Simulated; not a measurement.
# Timings for C7H10F3GaO2: PBEsol and CAM-B3LYP

C7H10F3GaO2 has 23 atoms, and is taken here with a charge of −1 and with spin multiplicity 2. A run at the CAM-B3LYP-D4/def2-mTZVPP level (339 basis functions) finished in 2.7 s, on one NVIDIA H100 GPU and 11 threads of an AMD EPYC 7R13 (Zen 3). Every run below took under ten seconds.

Neighbour distances include: Ga–O 2.07 Å, Ga–C 2.06 Å, C–F 1.40 Å, C–O 1.32 Å. The geometry need not be a minimum. Single point with forces, run with an electronic-structure code. Settings: def2-mTZVPP (339 functions); unrestricted; no search from other starts. CAM-B3LYP-D4 took 2.7 s on one NVIDIA H100 GPU and 11 threads of an AMD EPYC 7R13 (Zen 3). Result: energy −2647.80818 hartree.

Another geometry was used too. Neighbour distances include: Ga–O 1.97 to 1.98 Å, Ga–C 1.96 Å, C–F 1.33 Å, C–O 1.26 Å. Single point with forces, computed with an electronic-structure code. Settings: 6-31G* (220 functions); unrestricted. PBEsol-D3(BJ)-ATM took 3.4 s on 11 threads of an AMD EPYC 7R13 (Zen 3). Result: energy −2642.35247 hartree.

The CAM-B3LYP-D4/def2-mTZVPP run was launched with `dft run in.yaml --threads 11 --pin off --events-out ev --progress --plain --max-ram 120832MiB --backend cuda --devices 0, --max-vram 75GiB`.

Each time is the wall time of a single run on a host shared with other jobs, which makes it rough. The program was a development build of December 2026, and later builds may differ in speed. Unless noted, its times include a search for a lower state from other starts. The results hold for the settings shown, and need not be converged.
